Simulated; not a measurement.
SrBe: results and run times by method

The system is a periodic cell of composition SrBe. A run at the r²SCAN level (2 atoms, 11×11×11 k mesh) needed 21 s, on 1 thread of an Intel Xeon at 2.5 GHz (Skylake/Cascade Lake). Every run below took under a minute.

Cell: 2 atoms, edges of 4.402 Å, angles of 59.9°, 30.09 Å³ per atom. Single points with forces, stress and bands on a path, run with an electronic-structure code. Settings: an 11×11×11 k mesh; no spin polarisation. Each run used 1 thread of an Intel Xeon at 2.5 GHz (Skylake/Cascade Lake).

Method  Basis              Gap (eV)  Pressure (GPa)  Wall time  Notes
PBE     all-electron LAPW  none      2.1             26 s
PBEsol  all-electron LAPW  none      1.1             30 s
r²SCAN  PAW, 500 eV        none      2.7             21 s       also field gradients

No ratio to PBE is drawn for r²SCAN, since the runs differ in settings.

The r²SCAN run was launched with:
    dft run input.yaml --threads 1 --pin off --max-ram 2048MiB --backend cpu --events-out ev --progress --plain --runs-dir out

Each time is the wall time of a single run on a host shared with other jobs, which makes it rough. The times of the program are those of a development build of December 2026. The results hold for the settings shown, and need not be converged.
